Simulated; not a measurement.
Timings for CH3ClFSi: r²SCAN, CCSD(T) and more

CH3ClFSi (SMILES F[SiH]CCl) has 7 atoms, and is taken here as neutral and with spin multiplicity 2. A run at the CCSD(T)/def2-SVP level (79 basis functions) needed 13 s, on 1 thread of an Intel Xeon Platinum 8488C (Sapphire Rapids). Every run below took under a minute.

Neighbour distances include: C–Cl 1.82 Å, Si–F 1.63 Å, Si–C 1.90 Å, Si–H 1.50 Å. Single points, run with an electronic-structure code. Settings: unrestricted. Hardware for each run: 1 thread of an Intel Xeon Platinum 8488C (Sapphire Rapids).

Method   Basis                       Energy (hartree)  Correlation energy (hartree)  Wall time  Notes
MP2      def2-TZVPP (188 functions)  −888.30138        −0.70989                      7.2 s      12 frozen orbitals
CCSD(T)  def2-SVP (79 functions)     −887.73774        −0.58890                      13 s       12 frozen orbitals

No cost ratio is given, since the runs differ in settings.

Another geometry was used too. Neighbour distances include: C–Cl 1.79 Å, Si–F 1.63 Å, Si–C 1.91 Å, Si–H 1.45 Å. Single point, computed with an electronic-structure code. Settings: def2-SVP (79 functions); unrestricted; no search from other starts. r²SCAN-D4 took 2.7 s on 1 thread of an Intel Xeon Platinum 8488C (Sapphire Rapids). Result: energy −888.97936 hartree.

The CCSD(T)/def2-SVP run was launched with:
    dft run input.yaml --threads 1 --pin off --max-ram 2610MiB --events-out events.jsonl --progress --plain --runs-dir runs

Times are wall-clock times, each measured once on a shared host, where other jobs can slow it. The times of the program are those of a development build of December 2026. Unless noted, its times include a search for a lower state from other starts. Results belong to these settings; their convergence is not shown here.
